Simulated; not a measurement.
C5H8OSi at 2 levels of theory: results, times and hardware

C5H8OSi (SMILES OC1C=CC([SiH3])=C1) has 15 atoms, and is taken here as neutral and with spin multiplicity 1. A run at the r²SCAN-D4/def2-SVP level (142 basis functions) finished in 1.6 s, on 2 threads of an Intel Xeon 6975P-C (Granite Rapids). Every run below took under ten seconds.

Neighbour distances include: Si–C 1.88 Å, C–O 1.41 Å, C–C 1.33 to 1.51 Å, Si–H 1.46 to 1.47 Å. Single points, run with an electronic-structure code. Each run used 2 threads of an Intel Xeon 6975P-C (Granite Rapids).

Method     Basis                     Energy (hartree)  HOMO–LUMO gap (eV)  Wall time  Notes
r²SCAN-D4  def2-SVP (142 functions)  −559.52954        3.61                1.6 s      no search from other starts
HF         STO-3G (47 functions)     −551.06547        –                   0.22 s

No cost ratio is given, since the runs differ in settings.

The r²SCAN-D4/def2-SVP run was launched with:
    dft run input.yaml --threads 2 --pin off --max-ram 5220MiB --events-out events.jsonl --progress --plain --runs-dir runs

Each time is the wall time of a single run on a shared host, where other jobs can slow it. The program was a development build of December 2026, and later builds may differ in speed. Unless noted, its times include a search for a lower state from other starts. The results hold for the settings shown, and need not be converged.
